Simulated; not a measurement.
# Timings for C2H4SSi: PBE, CCSD(T) and more

C2H4SSi has 8 atoms, and is taken here as neutral and with spin multiplicity 1. A run at the CCSD(T)/def2-TZVPP level (202 basis functions) needed 64 s, on 2 threads of an Arm Neoverse V2. Every run below took under five minutes.

Neighbour distances: C–S 1.63 to 1.81 Å, Si–C 1.65 Å, S–H 1.37 Å, C–H 1.09 Å. Single points, run with an electronic-structure code. Settings: def2-TZVPP (202 functions). Each one ran with 2 threads of an Arm Neoverse V2.
- PBE-D4: 2.3 s; energy −765.80748 hartree
- r²SCAN-D4: 5.5 s; energy −766.11951 hartree
- B3LYP-D4: 3.2 s; energy −766.27255 hartree
- PBE0-D4: 3.4 s; energy −765.86639 hartree, HOMO–LUMO gap 4.52 eV
- ωB97M-V: 12 s; energy −766.13629 hartree
- CCSD(T) (12 frozen orbitals): 64 s; energy −765.12140 hartree, correlation energy −0.69514 hartree

With matching settings and hardware, r²SCAN-D4 took about 2.4 times as long as PBE-D4, ωB97M-V about 5.0 times and CCSD(T) about 28 times.

The CCSD(T) run was launched with `dft run in.yaml --threads 2 --pin off --events-out ev --progress --plain --max-ram 4352MiB`.

Each time is the wall time of a single run on a host shared with other jobs, which makes it rough. The times of the program are those of a development build of December 2026. Unless noted, its times include a search for a lower state from other starts. Results belong to these settings; their convergence is not shown here.
